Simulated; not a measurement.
# AlSi3H2 at 3 levels of theory: results, times and hardware

AlSi3H2 (SMILES [AlH]1[Si][SiH]=[Si]1) has 6 atoms, and is taken here as neutral and with spin multiplicity 2. A run at the CCSD(T)/def2-SVP level (82 basis functions) took 33 s, on 1 thread of an Arm Neoverse N1.

Neighbour distances: Si–Si 2.24 Å, Al–Si 2.41 Å, Si–H 1.50 Å, Al–H 1.58 Å. Single points, computed with an electronic-structure code. Settings: unrestricted. Each one ran with 1 thread of an Arm Neoverse N1.

| Method | Basis | Energy (hartree) | Correlation energy (hartree) | Dipole (D) | Wall time | Notes |
| --- | --- | --- | --- | --- | --- | --- |
| PBE0 | def2-TZVPD (190 functions) | −1111.58772 | – | 0.42 | 47 s | also forces |
| MP2 | def2-TZVPP (196 functions) | −1110.19002 | −0.37900 | – | 1.9 min | 20 frozen orbitals |
| CCSD(T) | def2-SVP (82 functions) | −1109.80933 | −0.38368 | – | 33 s | 20 frozen orbitals |

No ratio to PBE0/def2-TZVPD is drawn for MP2/def2-TZVPP or CCSD(T)/def2-SVP, since the runs differ in settings. ⟨S²⟩ of the unrestricted determinant reaches 1.22, against 0.75 for a pure spin state. The T1 diagnostic reaches 0.063, so coupled cluster is less dependable here than usual.

The CCSD(T)/def2-SVP run was launched with `dft run input.yaml --threads 1 --pin off --max-ram 2610MiB --events-out events.jsonl --progress --plain --runs-dir runs`.

Times are wall-clock times, each measured once on a shared host, where other jobs can slow it. The program was a development build of December 2026, and later builds may differ in speed. Unless noted, its times include a search for a lower state from other starts. The results hold for the settings shown, and need not be converged.
